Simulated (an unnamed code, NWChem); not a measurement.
# How long does CCSD(T) take for C3H9AlO?

C3H9AlO (SMILES C[CH2][Al]([CH3])[OH]) has 14 atoms, and is taken here as neutral and with spin multiplicity 1. A run at the CCSD(T)/def2-SVP level (119 basis functions) took 31 s in the unnamed code, on 2 threads of an Intel Xeon at 2.5 GHz (Skylake/Cascade Lake).

Neighbour distances include: Al–O 1.68 Å, Al–C 1.95 to 1.96 Å, C–C 1.53 Å, O–H 0.95 Å. Single points, run with the unnamed code. Each one ran with 2 threads of an Intel Xeon at 2.5 GHz (Skylake/Cascade Lake).

| Method | Basis | Energy (hartree) | Correlation energy (hartree) | Wall time | Notes |
| --- | --- | --- | --- | --- | --- |
| MP2 | def2-TZVPP (292 functions) | −436.63276 | −0.85636 | 25 s | 9 frozen orbitals |
| CCSD(T) | def2-SVP (119 functions) | −436.22936 | −0.76350 | 31 s | 9 frozen orbitals |

No cost ratio is given, since the runs differ in settings.

Another geometry was used too. Neighbour distances include: Al–O 1.71 Å, Al–C 1.95 to 1.96 Å, C–C 1.53 Å, O–H 0.96 Å. Single point with forces, computed with NWChem 7.3.0. Settings: 6-31G* (97 functions); Cartesian functions; B3LYP. Result: energy −437.45522 hartree, dipole 1.40 D.

Another geometry was used too. Neighbour distances include: Al–O 1.65 Å, Al–C 2.00 to 2.02 Å, C–C 1.53 Å, O–H 0.95 Å. Single point, computed with the unnamed code. Settings: def2-SVP (119 functions); no search from other starts. r²SCAN-D4 took 7.0 s on 2 threads of an Intel Xeon at 2.5 GHz (Skylake/Cascade Lake). Result: energy −437.08360 hartree, HOMO–LUMO gap 5.65 eV.

The CCSD(T)/def2-SVP run was launched with `dft run input.yaml --threads 2 --pin off --max-ram 5220MiB --events-out events.jsonl --progress --plain --runs-dir runs`.

Times are wall-clock times, each measured once on a shared host, where other jobs can slow it. The unnamed code was a development build of December 2026, and later builds may differ in speed. Unless noted, its times include a search for a lower state from other starts. The results hold for the settings shown, and need not be converged.
